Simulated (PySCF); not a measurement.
# The cost of calculations on C3H12GeP2

C3H12GeP2 (SMILES CC[CH2][GeH]([PH2])[PH2]) has 18 atoms, and is taken here as neutral and with spin multiplicity 1. An NMR calculation at the PBE0/pcSseg-1 level (200 basis functions) took 28 s in PySCF, on 1 thread of an Intel Xeon 6975P-C (Granite Rapids). Every run below took under a minute.

Neighbour distances include: Ge–P 2.33 to 2.34 Å, Ge–C 2.00 Å, C–C 1.52 Å, Ge–H 1.54 Å. NMR calculations, run with PySCF 2.14.0 (with in-house routines). Settings: pcSseg-1 (200 functions); density fitting. Hardware for each run: 1 thread of an Intel Xeon 6975P-C (Granite Rapids).
- KT3: 32 s; mean C shielding 160.1 ppm, mean H shielding 30.23 ppm, HOMO–LUMO gap 5.27 eV
- PBE0 (also field gradients): 28 s; mean C shielding 164.1 ppm, mean H shielding 30.19 ppm, HOMO–LUMO gap 7.09 eV

No cost ratio is given, since the runs differ in settings.

Times are wall-clock times, each measured once on a shared host, where other jobs can slow it. The results hold for the settings shown, and need not be converged.
